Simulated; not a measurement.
# Timings for Si2PH2F: HF and r²SCAN

Si2PH2F (SMILES F[SiH2][P+]#[Si]) has 6 atoms, and is taken here with a charge of +1 and with spin multiplicity 2. A run at the r²SCAN-D4/def2-SVP level (78 basis functions) needed 5.4 s, on 1 thread of an Intel Xeon at 2.7 GHz. Every run below took under ten seconds.

Neighbour distances: Si–P 2.17 to 2.32 Å, Si–F 1.61 Å, Si–H 1.45 Å. Single points, computed with an electronic-structure code. Settings: unrestricted. Hardware for each run: 1 thread of an Intel Xeon at 2.7 GHz.
- r²SCAN-D4 (def2-SVP, 78 functions; no search from other starts): 5.4 s; energy −1020.58181 hartree
- HF (STO-3G, 34 functions): 3.3 s; energy −1007.11704 hartree

No ratio is drawn from the two times, since the runs differ in settings. ⟨S²⟩ of the unrestricted determinant reaches 0.94, against 0.75 for a pure spin state.

The r²SCAN-D4/def2-SVP run was launched with `dft run input.yaml --threads 1 --pin off --max-ram 2610MiB --events-out events.jsonl --progress --plain --runs-dir runs`.

Each time is the wall time of a single run on a shared host, where other jobs can slow it. The times of the program are those of a development build of December 2026. Unless noted, its times include a search for a lower state from other starts. The results hold for the settings shown, and need not be converged.
